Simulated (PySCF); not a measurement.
# What CAM-B3LYP and PBE0 cost for C4H5NSe

C4H5NSe (SMILES N#CCCC=[Se]) has 11 atoms, and is taken here as neutral and with spin multiplicity 1. A TDDFT calculation at the PBE0/def2-SVPD level (181 basis functions) took 25 s in PySCF, on 1 thread of an Arm Neoverse V1. Every run below took under a minute.

Neighbour distances: C–Se 1.75 Å, C–N 1.14 Å, C–C 1.44 to 1.54 Å, C–H 1.09 to 1.10 Å. TDDFT calculations with polarisability, computed with PySCF 2.14.0 (with in-house routines). Settings: def2-SVPD (181 functions); density fitting. Each one ran with 1 thread of an Arm Neoverse V1.
- CAM-B3LYP (1 singlet): 21 s; lowest singlet excitation 2.00 eV, HOMO–LUMO gap 6.11 eV
- PBE0 (6 singlets and 2 triplets; also fields on a grid): 25 s; lowest singlet excitation 2.03 eV, HOMO–LUMO gap 3.70 eV

No cost ratio is given, since the runs differ in settings.

Each time is the wall time of a single run on a shared host, where other jobs can slow it. Results belong to these settings; their convergence is not shown here.
